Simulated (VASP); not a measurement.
# Si2Bi2Se: results and run times by method

The system is a crystal of composition Si2Bi2Se. A run at the r²SCAN level (5 atoms, 8×8×8 k mesh) took 43 min in VASP, with 1 MPI rank on an Intel Xeon.

Cell: 5 atoms, space group C2/m, edges of 8.261, 8.261 and 4.325 Å, angles of 104.5°, 104.5° and 26.9°, 25.79 Å³ per atom. Single points with forces and stress, computed with VASP 6.6.1. Settings: an 8×8×8 k mesh; no spin polarisation. Each one ran with 1 MPI rank on an Intel Xeon.
- PBE (plane waves to 500 eV with PAW (Bi_d, Se, Si)): 7.3 min; no gap, pressure 0.0 GPa, largest force 0.007 eV/Å
- r²SCAN (plane waves to 550 eV with PAW (Bi_d, Se, Si)): 43 min; no gap, pressure −1.0 GPa, largest force 0.166 eV/Å

No ratio is drawn from the two times, since the runs differ in settings. The time of r²SCAN includes a first step with PBE, which took 11 min.

Each step of the r²SCAN run was launched with `mpirun -np 1 vasp_std > vasp.out`.

Times are wall-clock times, each measured once on a host shared with other jobs, which makes it rough. The results hold for the settings shown, and need not be converged.
